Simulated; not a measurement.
# How long does r²SCAN take for GeSiH2O?

GeSiH2O (SMILES [O-][Ge]=[SiH2]) has 5 atoms, and is taken here with a charge of −1 and with spin multiplicity 2. A run at the r²SCAN-D4/def2-SVPD level (101 basis functions) took 3.6 s, on 2 threads of an Arm Neoverse V2.

Neighbour distances: Ge–Si 2.46 Å, Ge–O 1.64 Å, Si–H 1.51 to 1.52 Å. Single points, run with an electronic-structure code. Settings: unrestricted. Hardware for each run: 2 threads of an Arm Neoverse V2.
- r²SCAN-D4 (def2-SVPD, 101 functions; no search from other starts): 3.6 s; energy −2442.45991 hartree
- HF (STO-3G, 34 functions): 1.1 s; energy −2412.13936 hartree

No cost ratio is given, since the runs differ in settings. The highest filled level lies above zero in at least one run, where the extra charge is then held only by the finite basis. ⟨S²⟩ of the unrestricted determinant reaches 1.32, against 0.75 for a pure spin state.

The r²SCAN-D4/def2-SVPD run was launched with `dft run input.yaml --threads 2 --pin off --max-ram 4350MiB --events-out events.jsonl --progress --plain --runs-dir runs`.

Times are wall-clock times, each measured once on a shared host, where other jobs can slow it. The program was a development build of December 2026, and later builds may differ in speed. Unless noted, its times include a search for a lower state from other starts. Results belong to these settings; their convergence is not shown here.
